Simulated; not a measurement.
# How long does r²SCAN take for Si2H5O2?

Si2H5O2 (SMILES [O][SiH](O)[SiH3]) has 9 atoms, and is taken here as neutral and with spin multiplicity 2. A run at the r²SCAN-D4/def2-SVP level (89 basis functions) took 3.3 s, on 2 threads of an Arm Neoverse V1. Every run below took under ten seconds.

Neighbour distances: Si–Si 2.49 Å, Si–O 1.52 to 1.64 Å, Si–H 1.45 to 1.46 Å, O–H 0.95 Å. Single points, computed with an electronic-structure code. Settings: unrestricted. Each one ran with 2 threads of an Arm Neoverse V1.
- r²SCAN-D4 (def2-SVP, 89 functions; no search from other starts): 3.3 s; energy −731.99903 hartree
- HF (STO-3G, 33 functions): 0.49 s; energy −721.74105 hartree

No ratio is drawn from the two times, since the runs differ in settings.

The r²SCAN-D4/def2-SVP run was launched with `dft run input.yaml --threads 2 --pin off --max-ram 4350MiB --events-out events.jsonl --progress --plain --runs-dir runs`.

Each time is the wall time of a single run on a host shared with other jobs, which makes it rough. The times of the program are those of a development build of December 2026. Unless noted, its times include a search for a lower state from other starts. Results belong to these settings; their convergence is not shown here.
